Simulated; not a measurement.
# What HF and r²SCAN cost for Si2H2O2

Si2H2O2 (SMILES [O+]#[Si][SiH2][O-]) has 6 atoms, and is taken here as neutral and with spin multiplicity 1. A run at the r²SCAN-D4/def2-SVP level (74 basis functions) took 1.1 s, on 1 thread of an Intel Xeon 6975P-C (Granite Rapids). Every run below took under ten seconds.

Neighbour distances: Si–Si 2.54 Å, Si–O 1.50 to 1.51 Å, Si–H 1.47 Å. Single points, run with an electronic-structure code. Hardware for each run: 1 thread of an Intel Xeon 6975P-C (Granite Rapids).
- r²SCAN-D4 (def2-SVP, 74 functions; no search from other starts): 1.1 s; energy −730.17367 hartree, HOMO–LUMO gap 2.84 eV
- HF (STO-3G, 30 functions): 0.12 s; energy −719.89478 hartree

No cost ratio is given, since the runs differ in settings.

The r²SCAN-D4/def2-SVP run was launched with `dft run input.yaml --threads 1 --pin off --max-ram 2610MiB --events-out events.jsonl --progress --plain --runs-dir runs`.

Each time is the wall time of a single run on a shared host, where other jobs can slow it. The times of the program are those of a development build of December 2026. Unless noted, its times include a search for a lower state from other starts. The results hold for the settings shown, and need not be converged.
